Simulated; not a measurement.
How long does CCSD(T) take for C3H7NO?

C3H7NO (SMILES COCC=N) has 12 atoms, and is taken here as neutral and with spin multiplicity 1. A run at the CCSD(T)/def2-TZVPP level (253 basis functions) finished in 2.8 min, on 4 threads of an Arm Neoverse V1. Every run below took under five minutes.

Neighbour distances include: C–O 1.40 to 1.41 Å, C–N 1.26 Å, C–C 1.51 Å, N–H 1.02 Å. Single points, run with an electronic-structure code. Each run used 4 threads of an Arm Neoverse V1.

Method     Basis                       Energy (hartree)  Correlation energy (hartree)  HOMO–LUMO gap (eV)  Dipole (D)  Wall time  Notes
PBE-D4     def2-TZVPP (253 functions)  −248.26373        –                             4.30                1.77        2.4 s      also forces
r²SCAN-D4  def2-TZVPP (253 functions)  −248.42151        –                             4.83                1.82        4.4 s      also forces
PBE0-D4    def2-TZVPP (253 functions)  −248.27880        –                             6.98                –           2.4 s
ωB97M-V    def2-TZVPP (253 functions)  −248.45815        –                             11.64               1.83        10 s       also forces
ωB97X-V    def2-TZVPP (253 functions)  −248.48595        –                             11.82               –           7.0 s
B2PLYP     def2-TZVPP (253 functions)  −248.36113        –                             –                   –           4.9 s      5 frozen orbitals
MP2        def2-QZVPP (495 functions)  −248.06985        −1.00939                      –                   –           24 s       5 frozen orbitals
CCSD(T)    def2-TZVPP (253 functions)  −248.07011        −1.02129                      –                   –           2.8 min    5 frozen orbitals

At the same numerical settings on the same kind of machine, r²SCAN-D4/def2-TZVPP took about 1.9 times as long as PBE-D4/def2-TZVPP, and ωB97M-V/def2-TZVPP about 4.2 times. No ratio to PBE-D4/def2-TZVPP is drawn for the other higher levels, since the runs differ in settings.

The CCSD(T)/def2-TZVPP run was launched with:
    dft run in.yaml --threads 4 --pin off --events-out ev --progress --plain --max-ram 10444MiB

Each time is the wall time of a single run on a shared host, where other jobs can slow it. The times of the program are those of a development build of December 2026. Unless noted, its times include a search for a lower state from other starts. The results hold for the settings shown, and need not be converged.
